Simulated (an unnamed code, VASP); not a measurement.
# The cost of calculations on Na2ZnF4

The system is a crystal of composition Na2ZnF4. A relaxation of cell and atoms at the r²SCAN+rVV10 level (7 atoms, 8×8×4 k mesh) finished in 94 s in the unnamed code, on 4 threads of an Arm Neoverse V1.

Starting cell: 7 atoms, space group C2/m, edges of 5.390, 5.390 and 5.861 Å, angles of 108.2°, 108.2° and 34.2°, 12.93 Å³ per atom. Relaxation of cell and atoms, run with the unnamed code. Settings: plane waves to 500 eV with PAW; an 8×8×4 k mesh; no spin polarisation. r²SCAN+rVV10 took 94 s on 4 threads of an Arm Neoverse V1. Result: relaxed volume 12.51 Å³/atom, gap 5.22 eV.

The cell is the same as at the start above. Single point with forces, stress and fields on a grid, run with VASP 6.6.1. Settings: plane waves to 520 eV with PAW (F, Na_pv, Zn); an 8×8×4 k mesh; no spin polarisation; PBEsol. Result: gap 4.39 eV, pressure 0.2 GPa, largest force 0.081 eV/Å.

The r²SCAN+rVV10 run was launched with `dft run input.yaml --threads 4 --pin off --max-ram 4608MiB --backend cpu --events-out ev --progress --plain --runs-dir out`.

Times are wall-clock times, each measured once on a shared host, where other jobs can slow it. The unnamed code was a development build of December 2026, and later builds may differ in speed. Gaps are read on the k mesh, which can miss the band edges. Results belong to these settings; their convergence is not shown here.
